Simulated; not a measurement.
# C3H11Si2 at 2 levels of theory: results, times and hardware

C3H11Si2 has 16 atoms, and is taken here with a charge of +1 and with spin multiplicity 1. A run at the r²SCAN-D4/def2-SVP level (133 basis functions) needed 2.4 s, on 2 threads of an Arm Neoverse V2. Every run below took under ten seconds.

Neighbour distances: Si–Si 2.37 Å, C–C 1.49 to 1.52 Å, Si–H 1.46 to 1.47 Å, C–H 1.08 Å. No bond of normal length joins C3H6 and Si2H5, which come within 2.68 Å. Single points, computed with an electronic-structure code. Each run used 2 threads of an Arm Neoverse V2.

| Method | Basis | Energy (hartree) | Wall time | Notes |
| --- | --- | --- | --- | --- |
| r²SCAN-D4 | def2-SVP (133 functions) | −699.17067 | 2.4 s | no search from other starts |
| HF | STO-3G (44 functions) | −689.58414 | 0.18 s |  |

No ratio is drawn from the two times, since the runs differ in settings.

The r²SCAN-D4/def2-SVP run was launched with `dft run input.yaml --threads 2 --pin off --max-ram 4350MiB --events-out events.jsonl --progress --plain --runs-dir runs`.

Each time is the wall time of a single run on a host shared with other jobs, which makes it rough. The program was a development build of December 2026, and later builds may differ in speed. Unless noted, its times include a search for a lower state from other starts. Results belong to these settings; their convergence is not shown here.
